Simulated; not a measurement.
CH3OS at 6 levels of theory: results, times and hardware

CH3OS has 6 atoms, and is taken here with a charge of −1 and with spin multiplicity 1. A run at the CCSD(T)/def2-TZVPPD level (179 basis functions) needed 28 s, on 2 threads of an Arm Neoverse V2.

Neighbour distances: C–S 1.67 Å, O–H 0.96 to 0.99 Å, C–H 1.12 Å. No bond of normal length joins CHS and H2O, which come within 2.22 Å. Single points, run with an electronic-structure code. Settings: def2-TZVPPD (179 functions). Each one ran with 2 threads of an Arm Neoverse V2.

Method     Energy (hartree)  Correlation energy (hartree)  HOMO–LUMO gap (eV)  Wall time  Notes
PBE-D4     −513.05311        –                             –                   1.3 s
r²SCAN-D4  −513.25810        –                             –                   2.8 s
B3LYP-D4   −513.38095        –                             –                   2.0 s
PBE0-D4    −513.07998        –                             3.25                1.8 s
ωB97M-V    −513.28408        –                             –                   6.5 s
CCSD(T)    −512.66749        −0.66456                      –                   28 s       7 frozen orbitals

At the same numerical settings on the same kind of machine, r²SCAN-D4 took about 2.2 times as long as PBE-D4, ωB97M-V about 5.0 times and CCSD(T) about 22 times. The highest filled level lies above zero in at least one run, where the extra charge is then held only by the finite basis.

The CCSD(T) run was launched with:
    dft run in.yaml --threads 2 --pin off --events-out ev --progress --plain --max-ram 4352MiB

Times are wall-clock times, each measured once on a host shared with other jobs, which makes it rough. The times of the program are those of a development build of December 2026. Unless noted, its times include a search for a lower state from other starts. Results belong to these settings; their convergence is not shown here.
